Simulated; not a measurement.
# CH3FMoOS at 3 levels of theory: results, times and hardware

CH3FMoOS (SMILES [CH3][Mo](=[O])([F])=[S]) has 8 atoms, and is taken here as neutral and with spin multiplicity 3, which need not be its ground state. A run at the PBE0/def2-TZVPD level (230 basis functions) finished in 14 s, on 2 threads of an AMD EPYC 9R45 (Zen 5).

Neighbour distances include: Mo–S 2.27 Å, Mo–F 1.77 Å, Mo–O 1.62 Å, Mo–C 2.17 Å. Single points, computed with an electronic-structure code. Settings: unrestricted. Each one ran with 2 threads of an AMD EPYC 9R45 (Zen 5).
- r²SCAN-D4 (def2-SVP, 106 functions; no search from other starts; core potential): 1.9 s; energy −681.02981 hartree
- HF (STO-3G, 54 functions): 2.4 s; energy −4540.23418 hartree

No ratio is drawn from the two times, since the runs differ in settings. ⟨S²⟩ of the unrestricted determinant reaches 2.30, against 2.00 for a pure spin state.

Another geometry was used too. Neighbour distances include: Mo–S 2.11 Å, Mo–F 1.84 Å, Mo–O 1.66 Å, Mo–C 2.08 Å. Single point, run with an electronic-structure code. Settings: def2-TZVPD (230 functions); unrestricted; core potential. PBE0 took 14 s on 2 threads of an AMD EPYC 9R45 (Zen 5). Result: energy −681.16450 hartree.

The PBE0/def2-TZVPD run was launched with `dft run input.yaml --threads 2 --pin off --max-ram 5220MiB --events-out events.jsonl --progress --plain --runs-dir runs`.

Each time is the wall time of a single run on a shared host, where other jobs can slow it. The times of the program are those of a development build of December 2026. Unless noted, its times include a search for a lower state from other starts. Results belong to these settings; their convergence is not shown here.
